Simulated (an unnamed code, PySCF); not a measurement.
# C4H10Si at 8 levels of theory: results, times and hardware

C4H10Si (SMILES C=CC[SiH2]C) has 15 atoms, and is taken here as neutral and with spin multiplicity 1.

Neighbour distances: Si–C 1.88 to 1.90 Å, C–C 1.34 to 1.49 Å, Si–H 1.50 Å, C–H 1.09 to 1.10 Å. NMR calculations, computed with PySCF 2.14.0 (with in-house routines). Settings: pcSseg-1 (142 functions); density fitting. Hardware for each run: 1 thread of an Arm Neoverse V1.

| Method | Mean C shielding (ppm) | Mean H shielding (ppm) | HOMO–LUMO gap (eV) | Wall time |
| --- | --- | --- | --- | --- |
| B97-D | 112.5 | 28.63 | 5.27 | 18 s |
| PBE | 111.2 | 28.35 | 5.22 | 18 s |
| B3LYP | 109.5 | 28.61 | 6.89 | 11 s |
| LC-ωPBE | 117.5 | 28.53 | 12.32 | 23 s |
| PBE0 | 115.0 | 28.45 | 7.33 | 15 s |

At the same numerical settings on the same kind of machine, PBE0 took about 0.81 times as long as PBE. A ratio under one can come from fewer iterations or a quieter host.

Another geometry was used too. Neighbour distances: Si–C 1.88 to 1.90 Å, C–C 1.34 to 1.49 Å, Si–H 1.50 Å, C–H 1.09 to 1.11 Å. Single points, run with the unnamed code. Each run used 2 threads of an Intel Xeon at 2.7 GHz.

| Method | Basis | Energy (hartree) | Correlation energy (hartree) | Notes |
| --- | --- | --- | --- | --- |
| MP2 | def2-TZVPP (306 functions) | −447.09555 | −0.80969 | 9 frozen orbitals |
| CCSD(T) | def2-SVP (124 functions) | −446.76638 | −0.75553 | 9 frozen orbitals |

Another geometry was used too. Neighbour distances: Si–C 1.90 to 1.92 Å, C–C 1.32 to 1.49 Å, Si–H 1.47 Å, C–H 1.08 to 1.09 Å. Single point, run with the unnamed code. Settings: def2-SVP (124 functions); no search from other starts; r²SCAN-D4. Result: energy −447.58372 hartree.

The CCSD(T)/def2-SVP run was launched with `dft run input.yaml --threads 2 --pin off --max-ram 4350MiB --events-out events.jsonl --progress --plain --runs-dir runs`.

Each time is the wall time of a single run on a shared host, where other jobs can slow it. Results belong to these settings; their convergence is not shown here.
